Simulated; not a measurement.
# The cost of calculations on CHLiN

CHLiN has 4 atoms, and is taken here as neutral and with spin multiplicity 2. A run at the CCSD(T)/def2-TZVPP level (95 basis functions) finished in 7.0 s, on 2 threads of an AMD EPYC 7B13 (Zen 3).

Neighbour distances: C–N 1.21 Å, Li–N 1.82 Å, N–H 1.14 Å, Li–H 1.86 Å. Single points, computed with an electronic-structure code. Settings: def2-TZVPP (95 functions); unrestricted. Hardware for each run: 2 threads of an AMD EPYC 7B13 (Zen 3).
- PBE-D4: 1.1 s; energy −100.78496 hartree
- r²SCAN-D4: 2.2 s; energy −100.86039 hartree
- B3LYP-D4: 1.5 s; energy −100.93135 hartree
- PBE0-D4: 0.95 s; energy −100.78352 hartree
- ωB97M-V: 3.9 s; energy −100.87386 hartree
- CCSD(T) (2 frozen orbitals): 7.0 s; energy −100.70250 hartree, correlation energy −0.41086 hartree

No ratio to PBE-D4 is drawn for the higher levels, because of different settings or searches for a lower state.

The CCSD(T) run was launched with `dft run in.yaml --threads 2 --pin off --events-out ev --progress --plain --max-ram 4352MiB`.

Each time is the wall time of a single run on a shared host, where other jobs can slow it. The program was a development build of December 2026, and later builds may differ in speed. Unless noted, its times include a search for a lower state from other starts. The results hold for the settings shown, and need not be converged.
